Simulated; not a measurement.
# MnGa35N36 at 2 levels of theory: results, times and hardware

The system is a periodic cell of composition MnGa35N36 with a charge of −1 per cell. A relaxation of the atoms at the r²SCAN level (72 atoms, 2×2×2 k mesh) took 4.4 min, on 8 threads of an Intel Xeon Platinum 8488C (Sapphire Rapids). Every run below took under ten minutes.

Starting cell: 72 atoms, space group P3m1, edges of 9.549, 9.549 and 10.367 Å, angles of 90°, 90° and 120°, 11.37 Å³ per atom. Relaxation of the atoms, run with an electronic-structure code. Settings: plane waves to 500 eV with PAW; a 2×2×2 k mesh; spin-polarised; total moment held. r²SCAN took 4.4 min on 8 threads of an Intel Xeon Platinum 8488C (Sapphire Rapids). Result: gap 0.91 eV, net moment 5.00 μB.

Starting cell: 72 atoms, space group P3m1, edges of 9.655, 9.655 and 10.486 Å, angles of 90°, 90° and 120°, 11.76 Å³ per atom. Relaxation of the atoms, run with an electronic-structure code. Settings: plane waves to 420 eV with PAW; a 2×2×2 k mesh; spin-polarised; total moment held. PBE took 5.1 min on 8 threads of an Arm Neoverse V1. Result: gap 0.15 eV, net moment 5.00 μB.

The r²SCAN run was launched with `dft run input.yaml --threads 8 --pin off --max-ram 24576MiB --backend cpu --events-out ev --progress --plain --runs-dir out`.

Each time is the wall time of a single run on a host shared with other jobs, which makes it rough. The times of the program are those of a development build of December 2026. With spin, its times can include a search for a lower state. Gaps are read on the k mesh, which can miss the band edges. The results hold for the settings shown, and need not be converged.
